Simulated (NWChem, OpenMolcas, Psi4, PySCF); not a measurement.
# The cost of calculations on CH4AlClO

CH4AlClO (SMILES C[O][AlH][Cl]) has 8 atoms, and is taken here as neutral and with spin multiplicity 1.

Neighbour distances include: Al–Cl 2.10 Å, Al–O 1.67 Å, C–O 1.40 Å, Al–H 1.56 Å. Single points, run with Psi4 1.11. Settings: 6-31G* (72 functions).

| Method | Energy (hartree) | Correlation energy (hartree) | HOMO–LUMO gap (eV) | Dipole (D) | Wall time | Hardware | Notes |
| --- | --- | --- | --- | --- | --- | --- | --- |
| PBE | −817.95572 | – | 5.40 | 1.39 | 23 s | 1 thread, AMD EPYC 7R43 (Zen 3) | also forces |
| TPSS | −818.48532 | – | 5.71 | 1.43 | 79 s | 1 thread, AMD EPYC 7R43 (Zen 3) | also forces |
| HF | −816.55339 | – | 14.22 | 1.27 | 3.6 s | 1 thread, AMD EPYC 7R43 (Zen 3) |  |
| B3LYP | −818.46615 | – | 7.23 | 1.33 | 9.0 s | 1 thread, Intel Xeon 6975P-C (Granite Rapids) |  |
| HSE06 | −818.07401 | – | 6.92 | 1.33 | 24 s | 1 thread, Intel Xeon 6975P-C (Granite Rapids) |  |
| ωB97M-V | −818.34480 | – | 11.67 | 1.33 | 1.8 min | 1 thread, Intel Xeon 6975P-C (Granite Rapids) |  |
| DSD-PBEP86 | −817.56190 | – | – | – | 11 s | 1 thread, Intel Xeon 6975P-C (Granite Rapids) | 12 frozen orbitals; density fitting for correlation |
| MP2 | −817.03472 | −0.48132 | – | – | 6.3 s | 1 thread, AMD EPYC 7R43 (Zen 3) | 12 frozen orbitals |
| MP3 | −817.06244 | −0.50905 | – | – | 5.4 s | 1 thread, Intel Xeon 6975P-C (Granite Rapids) | 12 frozen orbitals |
| CCSD | −817.07193 | −0.51854 | – | – | 15 s | 1 thread, AMD EPYC 7R43 (Zen 3) | 12 frozen orbitals |
| CCSD(T) | −817.08375 | −0.53036 | – | – | 18 s | 1 thread, AMD EPYC 7R43 (Zen 3) | 12 frozen orbitals |

On like hardware and at like settings, CCSD took about 2.4 times as long as MP2. No ratio to MP2 is drawn for MP3 or CCSD(T), because of different hardware or possibly different loads on the hosts. MP2 gives 91 % of the correlation energy of CCSD(T).

The geometry is the same as above. Single points, computed with OpenMolcas 26.06. Settings: 6-31G* (72 functions). Each run used 1 thread of an Intel Xeon 6975P-C (Granite Rapids).

| Method | Energy (hartree) | Correlation energy (hartree) | HOMO–LUMO gap (eV) | Dipole (D) | Notes |
| --- | --- | --- | --- | --- | --- |
| PBE | −817.95572 | – | 5.40 | 1.39 | also forces |
| r²SCAN | −818.30704 | – | 6.12 | 1.40 | also forces |
| HF | −816.55339 | – | 14.22 | 1.27 | also forces |
| B3LYP | −818.46615 | – | 7.23 | 1.33 | also forces |
| B2PLYP | −818.03870 | – | – | – | 12 frozen orbitals |
| MP2 | −817.03471 | −0.48132 | – | – | 12 frozen orbitals |
| CCSD(T) | −817.08375 | −0.53036 | – | – | 12 frozen orbitals |

MP2 gives 91 % of the correlation energy of CCSD(T).

The geometry is the same as above. Single points, computed with NWChem 7.3.0. Settings: 6-31G* (72 functions). Each one ran with 1 thread of an Intel Xeon at 2.3 GHz.

| Method | Energy (hartree) | Correlation energy (hartree) | HOMO–LUMO gap (eV) | Dipole (D) | Notes |
| --- | --- | --- | --- | --- | --- |
| PBE | −817.95572 | – | 5.40 | 1.39 | also forces |
| HF | −816.55339 | – | 14.22 | 1.27 | also forces |
| B3LYP | −818.46615 | – | 7.23 | 1.33 | also forces |
| MP2 | −817.03471 | −0.48132 | – | – | 12 frozen orbitals; also forces |
| CCSD(T) | −817.08375 | −0.53036 | – | – | 12 frozen orbitals |

With matching settings and hardware, B3LYP took about as long as PBE. No ratio to PBE is drawn for MP2 or CCSD(T), since the runs differ in settings. MP2 gives 91 % of the correlation energy of CCSD(T).

The geometry is the same as above. Single points, computed with PySCF 2.14.0. Each run used 1 thread of an Intel Xeon at 2.7 GHz.

| Method | Basis | Energy (hartree) | Correlation energy (hartree) | HOMO–LUMO gap (eV) | Dipole (D) | Notes |
| --- | --- | --- | --- | --- | --- | --- |
| HF | def2-SVP (84 functions) | −816.28387 | – | 14.49 | 1.08 | also forces |
| PBE0 | def2-SVP (84 functions) | −817.76450 | – | 7.80 | 1.11 | also forces |
| MP2 | def2-SVP (84 functions) | −816.80219 | −0.51833 | – | – | 12 frozen orbitals; also forces |
| CCSD(T) | 6-31G** (84 functions) | −817.11670 | −0.55732 | – | – | 12 frozen orbitals |

The CCSD(T)/6-31G** run was launched with `OMP_NUM_THREADS=1 python job.py`.

Each time is the wall time of a single run on a shared host, where other jobs can slow it. The results hold for the settings shown, and need not be converged.
